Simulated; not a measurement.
# What HF and r²SCAN cost for C3H9BOSi

C3H9BOSi (SMILES BC1([SiH3])CCO1) has 15 atoms, and is taken here as neutral and with spin multiplicity 1. A run at the r²SCAN-D4/def2-SVP level (133 basis functions) finished in 1.4 s, on 2 threads of an Intel Xeon 6975P-C (Granite Rapids). Every run below took under ten seconds.

Neighbour distances include: Si–C 1.94 Å, C–O 1.42 to 1.46 Å, C–C 1.53 to 1.54 Å, B–C 1.53 Å. Single points, computed with an electronic-structure code. Hardware for each run: 2 threads of an Intel Xeon 6975P-C (Granite Rapids).

| Method | Basis | Energy (hartree) | HOMO–LUMO gap (eV) | Wall time | Notes |
| --- | --- | --- | --- | --- | --- |
| r²SCAN-D4 | def2-SVP (133 functions) | −508.80451 | 3.48 | 1.4 s | no search from other starts |
| HF | STO-3G (43 functions) | −501.24595 | – | 0.18 s |  |

No cost ratio is given, since the runs differ in settings.

The r²SCAN-D4/def2-SVP run was launched with `dft run input.yaml --threads 2 --pin off --max-ram 5220MiB --events-out events.jsonl --progress --plain --runs-dir runs`.

Each time is the wall time of a single run on a host shared with other jobs, which makes it rough. The program was a development build of December 2026, and later builds may differ in speed. Unless noted, its times include a search for a lower state from other starts. Results belong to these settings; their convergence is not shown here.
